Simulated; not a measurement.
# CH4O2SiZn: results and run times by method

CH4O2SiZn has 9 atoms, and is taken here as neutral and with spin multiplicity 3, which need not be its ground state. A run at the r²SCAN-D3(BJ)-ATM/def2-mTZVPP level (147 basis functions) needed 4.1 s, on 4 threads of an Intel Xeon Platinum 8375C (Ice Lake). Every run below took under ten seconds.

Neighbour distances include: Zn–Si 2.71 Å, Zn–O 1.86 Å, Zn–C 2.00 Å, Si–O 1.62 to 1.69 Å. Single points, run with an electronic-structure code. Settings: unrestricted. Hardware for each run: 4 threads of an Intel Xeon Platinum 8375C (Ice Lake).
- RPBE-D3(BJ) (aug-cc-pVDZ, 191 functions): 3.9 s; energy −2259.80632 hartree
- r²SCAN-D3(BJ)-ATM (def2-mTZVPP, 147 functions): 4.1 s; energy −2259.74946 hartree

No ratio is drawn from the two times, since the runs differ in settings.

The r²SCAN-D3(BJ)-ATM/def2-mTZVPP run was launched with `dft run in.yaml --threads 4 --pin off --events-out ev --progress --plain --max-ram 10444MiB`.

Times are wall-clock times, each measured once on a shared host, where other jobs can slow it. The program was a development build of December 2026, and later builds may differ in speed. Unless noted, its times include a search for a lower state from other starts. Results belong to these settings; their convergence is not shown here.
